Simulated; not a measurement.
# What PBEsol and HSE06 cost for Al31As32

The system is a supercell of composition Al31As32 with a charge of −3 per cell. A run at the HSE06 level (63 atoms, 1×1×1 shifted k mesh) finished in 23 s, on one NVIDIA GB200 GPU and 8 threads of an Arm Neoverse V2. Every run below took under a minute.

Cell: 63 atoms, edges of 11.348 Å, angles of 90°, 23.20 Å³ per atom. Single point with forces, populations and analysis of states, run with an electronic-structure code. Settings: plane waves to 420 eV with PAW; a 1×1×1 shifted k mesh; no spin polarisation; symmetry off. HSE06 took 23 s on one NVIDIA GB200 GPU and 8 threads of an Arm Neoverse V2. Result: gap 1.40 eV, largest force 0.268 eV/Å.

Starting cell: 63 atoms, edges of 11.348 Å, angles of 90°, 23.20 Å³ per atom. Its atoms' positions may differ from those above. Relaxation of the atoms, computed with an electronic-structure code. Further output: populations. Settings: plane waves to 420 eV with PAW; a 1×1×1 shifted k mesh; no spin polarisation; symmetry off. PBEsol took 5.1 s on one NVIDIA GB200 GPU and 8 threads of an Arm Neoverse V2. Result: gap 1.46 eV.

The HSE06 run was launched with `dft run in.yaml --threads 8 --pin off --max-ram 118750MiB --runs-dir r --events-out ev --progress --plain --backend cuda --devices 0, --max-vram 170GiB`.

Each time is the wall time of a single run on a host shared with other jobs, which makes it rough. Other jobs may have used the GPU too. The times of the program are those of a development build of December 2026. Gaps lie between the cell's highest filled and lowest empty level on the k mesh. Results belong to these settings; their convergence is not shown here.
